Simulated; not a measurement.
What PBE and r²SCAN cost for FeSe2

The system is a crystal of composition FeSe2. A run at the r²SCAN+U level (3 atoms, 6×6×3 k mesh) finished in 2.3 min, on 2 threads of an Intel Xeon at 2.7 GHz. Every run below took under five minutes.

Cell: 3 atoms, space group P-3m1, edges of 3.657, 3.657 and 5.899 Å, angles of 90°, 90° and 120°, 22.77 Å³ per atom. Single points with forces and stress, run with an electronic-structure code. Settings: spin-polarised.

Method    Basis        k mesh  Gap (eV)  Pressure (GPa)  Largest force (eV/Å)  Net moment (μB)  Wall time  Hardware                          Notes
LDA       PAW, 420 eV  6×6×3   none      −18.3           1.992                 1.00             1.8 s      2 threads, AMD EPYC 9R45 (Zen 5)  total moment held; also populations
PBE       PAW, 420 eV  8×8×5   none      −9.5            1.106                 2.41             6.5 s      2 threads, Arm Neoverse V2
r²SCAN+U  PAW, 500 eV  6×6×3   none      −1.4            0.180                 4.11             2.3 min    2 threads, Intel Xeon at 2.7 GHz  U = 5 eV on Fe

No ratio to PBE is drawn for r²SCAN+U, since the runs differ in hardware and settings.

Starting cell: 3 atoms, space group P-3m1, edges of 3.298, 3.298 and 6.139 Å, angles of 90°, 90° and 120°, 19.28 Å³ per atom. Relaxation of cell and atoms, computed with an electronic-structure code. Further output: populations. Settings: plane waves to 500 eV with PAW; a 12×12×8 k mesh; spin-polarised. r²SCAN took 2.3 min on 1 thread of an AMD EPYC 9R45 (Zen 5). Result: relaxed volume 21.13 Å³/atom, no gap, net moment 1.97 μB.

The r²SCAN+U run was launched with:
    dft run input.yaml --threads 2 --pin off --max-ram 5632MiB --backend cpu --events-out ev --progress --plain --runs-dir out

Times are wall-clock times, each measured once on a shared host, where other jobs can slow it. The times of the program are those of a development build of December 2026. With spin, its times can include a search for a lower state. Some runs may not have reached the lowest state. The results hold for the settings shown, and need not be converged.
